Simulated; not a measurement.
# LiIn32P32 at 2 levels of theory: results, times and hardware

The system is a supercell of composition LiIn32P32. A run at the HSE06 level (65 atoms, 1×1×1 shifted k mesh) needed 1.9 min, on one NVIDIA GB300 GPU and 8 threads of an Arm Neoverse V2.

Cell: 65 atoms, edges of 11.756 Å, angles of 90°, 25.00 Å³ per atom. Single point with forces, populations and analysis of states, run with an electronic-structure code. Settings: plane waves to 420 eV with PAW; a 1×1×1 shifted k mesh; spin-polarised; symmetry off. HSE06 took 1.9 min on one NVIDIA GB300 GPU and 8 threads of an Arm Neoverse V2. Result: largest force 0.037 eV/Å.

At one k point in this cell, the results of HSE06 may be off.

Starting cell: 65 atoms, edges of 11.756 Å, angles of 90°, 25.00 Å³ per atom. Its atoms' positions may differ from those above. Relaxation of the atoms, computed with an electronic-structure code. Further output: populations. Settings: plane waves to 420 eV with PAW; a 1×1×1 shifted k mesh; spin-polarised; symmetry off. PBEsol took 6.6 s on one NVIDIA GB200 GPU and 8 threads of an Arm Neoverse V2. Result: gap 0.03 eV, net moment 0.65 μB.

The HSE06 run was launched with `dft run in.yaml --threads 8 --pin off --max-ram 118750MiB --runs-dir r --events-out ev --progress --plain --backend cuda --devices 0,`.

Times are wall-clock times, each measured once on a host shared with other jobs, which makes it rough. Other jobs may have used the GPU too. The times of the program are those of a development build of December 2026. With spin, its times can include a search for a lower state. Gaps lie between the cell's highest filled and lowest empty level on the k mesh. The results hold for the settings shown, and need not be converged.
